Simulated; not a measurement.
# HfH4: results and run times by method

HfH4 has 5 atoms, and is taken here with a charge of −1 and with spin multiplicity 2. A run at the CCSD(T)/def2-TZVPD level (79 basis functions) took 4.0 s, on 4 threads of an Arm Neoverse V1, building on an earlier run. Every run below took under a minute.

Neighbour distances: Hf–H 1.85 Å. Single points, run with an electronic-structure code. Settings: def2-TZVPD (79 functions); unrestricted; core potential. Each one ran with 4 threads of an Arm Neoverse V1.

| Method | Energy (hartree) | Correlation energy (hartree) | Wall time | Notes |
| --- | --- | --- | --- | --- |
| PBE-D4 | −50.34212 | – | 2.0 s | no search from other starts; started from an earlier run |
| r²SCAN-D4 | −50.34951 | – | 3.7 s | no search from other starts; started from an earlier run |
| PBE0-D4 | −50.31665 | – | 13 s |  |
| CCSD(T) | −50.05549 | −0.33832 | 4.0 s | no frozen orbitals; no search from other starts; started from an earlier run |

No ratio to PBE-D4 is drawn for r²SCAN-D4, PBE0-D4 or CCSD(T), because of different settings or a start from an earlier run. The highest filled level lies above zero in at least one run, where the extra charge is then held only by the finite basis.

The CCSD(T) run was launched with `dft run in.yaml --threads 4 --pin off --events-out ev --progress --plain --max-ram 3916MiB`.

Each time is the wall time of a single run on a shared host, where other jobs can slow it. The program was a development build of December 2026, and later builds may differ in speed. Unless noted, its times include a search for a lower state from other starts. The results hold for the settings shown, and need not be converged.
